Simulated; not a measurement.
# What HF and r²SCAN cost for SnSiNH7O3

SnSiNH7O3 (SMILES O[SiH3].[NH]=[Sn]([OH])[OH]) has 13 atoms, and is taken here as neutral and with spin multiplicity 1. A run at the r²SCAN-D4/def2-SVP level (135 basis functions) took 1.2 s, on 2 threads of an AMD EPYC 9R45 (Zen 5). Every run below took under ten seconds.

Neighbour distances include: Sn–O 1.96 to 1.97 Å, Sn–N 1.87 Å, Si–O 1.64 Å, Si–H 1.45 to 1.46 Å. No bond of normal length joins SnNH3O2 and SiH4O, which come within 2.73 Å. Single points, computed with an electronic-structure code. Each run used 2 threads of an AMD EPYC 9R45 (Zen 5).

| Method | Basis | Energy (hartree) | Wall time | Notes |
| --- | --- | --- | --- | --- |
| r²SCAN-D4 | def2-SVP (135 functions) | −788.00480 | 1.2 s | no search from other starts; core potential |
| HF | STO-3G (63 functions) | −6528.14392 | 0.42 s |  |

No ratio is drawn from the two times, since the runs differ in settings.

The r²SCAN-D4/def2-SVP run was launched with `dft run input.yaml --threads 2 --pin off --max-ram 4350MiB --events-out events.jsonl --progress --plain --runs-dir runs`.

Each time is the wall time of a single run on a shared host, where other jobs can slow it. The times of the program are those of a development build of December 2026. Unless noted, its times include a search for a lower state from other starts. The results hold for the settings shown, and need not be converged.
